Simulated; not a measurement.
# What PBE and CCSD(T) cost for BNH3S

BNH3S has 6 atoms, and is taken here as neutral and with spin multiplicity 2. A run at the CCSD(T)/def2-TZVPP level (146 basis functions) needed 44 s, on 2 threads of an Arm Neoverse V2.

Neighbour distances include: B–S 1.81 Å, B–N 1.38 Å, S–H 1.34 Å, N–H 1.01 Å. Single points, computed with an electronic-structure code. Settings: def2-TZVPP (146 functions); unrestricted. Each run used 2 threads of an Arm Neoverse V2.

| Method | Energy (hartree) | Correlation energy (hartree) | Wall time | Notes |
| --- | --- | --- | --- | --- |
| PBE-D4 | −479.34853 | – | 2.0 s |  |
| r²SCAN-D4 | −479.55479 | – | 3.9 s |  |
| B3LYP-D4 | −479.65815 | – | 2.5 s |  |
| PBE0-D4 | −479.38876 | – | 2.4 s |  |
| ωB97M-V | −479.56478 | – | 8.0 s |  |
| CCSD(T) | −478.97232 | −0.50929 | 44 s | 7 frozen orbitals |

No ratio to PBE-D4 is drawn for the higher levels, because of different settings or searches for a lower state.

The CCSD(T) run was launched with `dft run in.yaml --threads 2 --pin off --events-out ev --progress --plain --max-ram 4352MiB`.

Times are wall-clock times, each measured once on a shared host, where other jobs can slow it. The times of the program are those of a development build of December 2026. Unless noted, its times include a search for a lower state from other starts. The results hold for the settings shown, and need not be converged.
